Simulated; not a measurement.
CH6BFGe at 8 levels of theory: results, times and hardware

CH6BFGe (SMILES C[BH][GeH2][F]) has 10 atoms, and is taken here as neutral and with spin multiplicity 1. A run at the CCSD(T)/def2-TZVPP level (225 basis functions) needed 2.1 min, on 4 threads of an Arm Neoverse V1. Every run below took under five minutes.

Neighbour distances include: Ge–F 1.75 Å, B–Ge 2.06 Å, B–C 1.55 Å, Ge–H 1.54 Å. Single points, run with an electronic-structure code. Each run used 4 threads of an Arm Neoverse V1.

Method     Basis                       Energy (hartree)  Correlation energy (hartree)  HOMO–LUMO gap (eV)  Dipole (D)  Wall time  Notes
PBE-D4     def2-TZVPP (225 functions)  −2242.97776       –                             3.69                3.26        2.1 s      also forces
r²SCAN-D4  def2-TZVPP (225 functions)  −2243.39900       –                             4.31                3.33        4.0 s      also forces
PBE0-D4    def2-TZVPP (225 functions)  −2243.04985       –                             5.93                –           2.4 s
ωB97M-V    def2-TZVPP (225 functions)  −2243.30274       –                             10.06               3.34        10 s       also forces
ωB97X-V    def2-TZVPP (225 functions)  −2243.25371       –                             10.47               –           7.0 s
B2PLYP     def2-TZVPP (225 functions)  −2243.00309       –                             –                   –           4.6 s      12 frozen orbitals
MP2        def2-QZVPP (440 functions)  −2242.07965       −1.09015                      –                   –           19 s       12 frozen orbitals
CCSD(T)    def2-TZVPP (225 functions)  −2241.78573       −0.84641                      –                   –           2.1 min    12 frozen orbitals

On like hardware and at like settings, r²SCAN-D4/def2-TZVPP took about 1.9 times as long as PBE-D4/def2-TZVPP, and ωB97M-V/def2-TZVPP about 4.7 times. No ratio to PBE-D4/def2-TZVPP is drawn for the other higher levels, since the runs differ in settings.

The CCSD(T)/def2-TZVPP run was launched with:
    dft run in.yaml --threads 4 --pin off --events-out ev --progress --plain --max-ram 10444MiB

Times are wall-clock times, each measured once on a shared host, where other jobs can slow it. The program was a development build of December 2026, and later builds may differ in speed. Unless noted, its times include a search for a lower state from other starts. Results belong to these settings; their convergence is not shown here.
